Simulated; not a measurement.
The cost of calculations on Sn4O4

Sn4O4 has 8 atoms, and is taken here as neutral and with spin multiplicity 3, which need not be its ground state. A run at the PBE0-D4/def2-SVP level (160 basis functions) took 28 s, on 4 threads of an Arm Neoverse V1. Every run below took under a minute.

Neighbour distances: Sn–Sn 3.30 Å, Sn–O 2.18 Å. Single points, computed with an electronic-structure code. Settings: def2-SVP (160 functions); unrestricted; no search from other starts; core potential. Each one ran with 4 threads of an Arm Neoverse V1.

Method     Energy (hartree)  Wall time  Notes
PBE-D4     −1157.76179       19 s       started from an earlier run
r²SCAN-D4  −1158.21903       55 s       started from an earlier run
PBE0-D4    −1157.73784       28 s

No ratio to PBE-D4 is drawn for r²SCAN-D4 or PBE0-D4, because of different settings or a start from an earlier run.

The PBE0-D4 run was launched with:
    dft run in.yaml --threads 4 --pin off --events-out ev --progress --plain --max-ram 4787MiB

Each time is the wall time of a single run on a shared host, where other jobs can slow it. The times of the program are those of a development build of December 2026. Results belong to these settings; their convergence is not shown here.
